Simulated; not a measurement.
# How long does CCSD(T) take for C5H9BSi?

C5H9BSi has 16 atoms, and is taken here as neutral and with spin multiplicity 1. A run at the CCSD(T)/def2-SVP level (147 basis functions) took 2.1 min, on 2 threads of an AMD EPYC (Zen 3).

Neighbour distances include: Si–C 1.88 Å, C–C 1.40 to 1.48 Å, B–C 1.70 to 1.76 Å, Si–H 1.50 to 1.51 Å. Single points, computed with an electronic-structure code. Hardware for each run: 2 threads of an AMD EPYC (Zen 3).

| Method | Basis | Energy (hartree) | Correlation energy (hartree) | Wall time | Notes |
| --- | --- | --- | --- | --- | --- |
| MP2 | def2-TZVPP (354 functions) | −509.27024 | −1.05323 | 70 s | 11 frozen orbitals |
| CCSD(T) | def2-SVP (147 functions) | −508.84878 | −0.96809 | 2.1 min | 11 frozen orbitals |

No cost ratio is given, since the runs differ in settings.

Another geometry was used too. Neighbour distances include: Si–C 1.88 Å, C–C 1.38 to 1.47 Å, B–C 1.67 to 1.74 Å, Si–H 1.46 to 1.47 Å. Single point, computed with an electronic-structure code. Settings: def2-SVP (147 functions); no search from other starts. r²SCAN-D4 took 8.7 s on 2 threads of an AMD EPYC (Zen 3). Result: energy −509.82154 hartree, HOMO–LUMO gap 3.90 eV.

The CCSD(T)/def2-SVP run was launched with `dft run input.yaml --threads 2 --pin off --max-ram 5220MiB --events-out events.jsonl --progress --plain --runs-dir runs`.

Each time is the wall time of a single run on a host shared with other jobs, which makes it rough. The program was a development build of December 2026, and later builds may differ in speed. Unless noted, its times include a search for a lower state from other starts. The results hold for the settings shown, and need not be converged.
